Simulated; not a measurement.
# C8Li: results and run times by method

C8Li has 9 atoms, and is taken here with a charge of −1 and with spin multiplicity 1. A run at the CCSD(T)/def2-SVPD level (172 basis functions) took 64 s, on 4 threads of an Arm Neoverse V1, building on an earlier run.

Neighbour distances: C–C 1.26 to 1.88 Å, Li–C 1.90 to 1.94 Å. Single points, computed with an electronic-structure code. Settings: no search from other starts. Hardware for each run: 4 threads of an Arm Neoverse V1.

| Method | Basis | Energy (hartree) | Correlation energy (hartree) | HOMO–LUMO gap (eV) | Wall time | Notes |
| --- | --- | --- | --- | --- | --- | --- |
| PBE-D4 | def2-TZVPD (313 functions) | −311.79666 | – | 1.34 | 5.5 s | started from an earlier run; also forces |
| r²SCAN-D4 | def2-TZVPD (313 functions) | −312.00236 | – | 1.85 | 9.0 s | started from an earlier run |
| HF | STO-3G (45 functions) | −305.97122 | – | 6.23 | 0.20 s |  |
| HSE06-D4 | def2-TZVPD (313 functions) | −311.76717 | – | 2.15 | 7.0 s | started from an earlier run |
| PBE0-D4 | def2-TZVPD (313 functions) | −311.78380 | – | 2.81 | 6.5 s | started from an earlier run |
| r²SCAN0-D4 | def2-TZVPD (313 functions) | −311.93972 | – | 3.21 | 11 s | started from an earlier run |
| PBE-QIDH | def2-TZVPD (313 functions) | −311.71838 | – | – | 14 s | 8 frozen orbitals; started from an earlier run |
| MP2 | def2-TZVPD (313 functions) | −311.41135 | −1.28628 | – | 14 s | 8 frozen orbitals; started from an earlier run |
| CCSD(T) | def2-SVPD (172 functions) | −310.94102 | −1.15556 | – | 64 s | 8 frozen orbitals; started from an earlier run |

No ratio to PBE-D4/def2-TZVPD is drawn for the higher levels, since the runs differ in settings. The highest filled level lies above zero in at least one run, where the extra charge is then held only by the finite basis.

The CCSD(T)/def2-SVPD run was launched with `dft run in.yaml --threads 4 --pin off --events-out ev --progress --plain --max-ram 4787MiB`.

Each time is the wall time of a single run on a shared host, where other jobs can slow it. The times of the program are those of a development build of December 2026. The results hold for the settings shown, and need not be converged.
